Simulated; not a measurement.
The cost of calculations on Li5

Li5 has 5 atoms, and is taken here with a charge of +1 and with spin multiplicity 5, which need not be its ground state. A run at the CCSD(T)/def2-TZVPP level (95 basis functions) finished in 4.8 s, on 4 threads of an Arm Neoverse V1, building on an earlier run. Every run below took under ten seconds.

No bond of normal length joins its 5 pieces, which come within 3.22 Å. Single points, computed with an electronic-structure code. Settings: unrestricted. Hardware for each run: 4 threads of an Arm Neoverse V1.

Method     Basis                      Energy (hartree)  Correlation energy (hartree)  Wall time  Notes
PBE        def2-TZVP (70 functions)   −37.21082         –                             0.66 s     no search from other starts; started from an earlier run
revPBE     def2-TZVP (70 functions)   −37.32790         –                             0.70 s     no search from other starts; started from an earlier run
B97M-V     def2-TZVP (70 functions)   −37.43952         –                             2.8 s      no search from other starts; started from an earlier run
r²SCAN     def2-TZVP (70 functions)   −37.31074         –                             1.6 s      no search from other starts; started from an earlier run
HF         STO-3G (25 functions)      −36.50488         –                             0.10 s     no search from other starts
CAM-B3LYP  def2-TZVP (70 functions)   −37.23616         –                             0.91 s     no search from other starts; started from an earlier run
PBE0       def2-TZVP (70 functions)   −37.23337         –                             1.1 s      started from an earlier run
B2PLYP     def2-TZVP (70 functions)   −37.27740         –                             0.75 s     no frozen orbitals; no search from other starts; started from an earlier run
MP2        def2-TZVP (70 functions)   −37.20628         −0.16384                      0.25 s     no frozen orbitals; no search from other starts; started from an earlier run
RPA@PBE    def2-TZVP (70 functions)   −37.41875         −0.38871                      1.0 s      no frozen orbitals; no search from other starts; started from an earlier run
CCSD(T)    def2-TZVPP (95 functions)  −37.25011         −0.20123                      4.8 s      no frozen orbitals; no search from other starts; started from an earlier run

No ratio to PBE/def2-TZVP is drawn for the higher levels, because of different settings or a start from an earlier run.

The CCSD(T)/def2-TZVPP run was launched with:
    dft run in.yaml --threads 4 --pin off --events-out ev --progress --plain --max-ram 3916MiB

Each time is the wall time of a single run on a shared host, where other jobs can slow it. The times of the program are those of a development build of December 2026. Unless noted, its times include a search for a lower state from other starts. Results belong to these settings; their convergence is not shown here.
